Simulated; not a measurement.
# C4H4Li: results and run times by method

C4H4Li (SMILES [CH]1[C]2[CH]3[CH2][Li]123) has 9 atoms, and is taken here as neutral and with spin multiplicity 2. A run at the CCSD(T)/def2-SVP level (85 basis functions) took 14 s, on 2 threads of an Intel Xeon at 2.7 GHz. Every run below took under a minute.

Neighbour distances: C–C 1.27 to 1.40 Å, Li–C 2.00 to 2.37 Å, C–H 1.09 to 1.10 Å. Single points, computed with an electronic-structure code. Settings: unrestricted. Each run used 2 threads of an Intel Xeon at 2.7 GHz.

| Method | Basis | Energy (hartree) | Correlation energy (hartree) | Dipole (D) | Wall time | Notes |
| --- | --- | --- | --- | --- | --- | --- |
| PBE0 | def2-TZVPD (201 functions) | −162.09827 | – | 2.87 | 7.2 s | also forces |
| MP2 | def2-TZVPP (199 functions) | −161.87405 | −0.66972 | – | 7.8 s | 4 frozen orbitals |
| CCSD(T) | def2-SVP (85 functions) | −161.61412 | −0.58872 | – | 14 s | 4 frozen orbitals |

No ratio to PBE0/def2-TZVPD is drawn for MP2/def2-TZVPP or CCSD(T)/def2-SVP, since the runs differ in settings.

Another geometry was used too. Neighbour distances: C–C 1.25 to 1.38 Å, Li–C 2.12 to 2.44 Å, C–H 1.07 to 1.08 Å. Single point, run with an electronic-structure code. Settings: def2-SVP (85 functions); unrestricted; no search from other starts. r²SCAN-D4 took 2.8 s on 2 threads of an Intel Xeon at 2.7 GHz. Result: energy −162.02688 hartree.

The CCSD(T)/def2-SVP run was launched with `dft run input.yaml --threads 2 --pin off --max-ram 4350MiB --events-out events.jsonl --progress --plain --runs-dir runs`.

Times are wall-clock times, each measured once on a shared host, where other jobs can slow it. The program was a development build of December 2026, and later builds may differ in speed. Unless noted, its times include a search for a lower state from other starts. The results hold for the settings shown, and need not be converged.
